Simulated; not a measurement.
What HF and r²SCAN cost for Si2HOCl

Si2HOCl (SMILES O=[SiH][Si]Cl) has 5 atoms, and is taken here as neutral and with spin multiplicity 3, which need not be its ground state. A run at the r²SCAN-D4/def2-SVP level (73 basis functions) needed 1.2 s, on 1 thread of an AMD EPYC 9R45 (Zen 5). Every run below took under ten seconds.

Neighbour distances: Si–Cl 2.06 Å, Si–Si 2.25 Å, Si–O 1.51 Å, Si–H 1.46 Å. Single points, run with an electronic-structure code. Settings: unrestricted. Each run used 1 thread of an AMD EPYC 9R45 (Zen 5).

Method     Basis                    Energy (hartree)  Wall time  Notes
r²SCAN-D4  def2-SVP (73 functions)  −1114.47219       1.2 s      no search from other starts
HF         STO-3G (33 functions)    −1100.13971       0.44 s

No ratio is drawn from the two times, since the runs differ in settings. ⟨S²⟩ of the unrestricted determinant reaches 2.47, against 2.00 for a pure spin state.

The r²SCAN-D4/def2-SVP run was launched with:
    dft run input.yaml --threads 1 --pin off --max-ram 2610MiB --events-out events.jsonl --progress --plain --runs-dir runs

Each time is the wall time of a single run on a host shared with other jobs, which makes it rough. The times of the program are those of a development build of December 2026. Unless noted, its times include a search for a lower state from other starts. The results hold for the settings shown, and need not be converged.
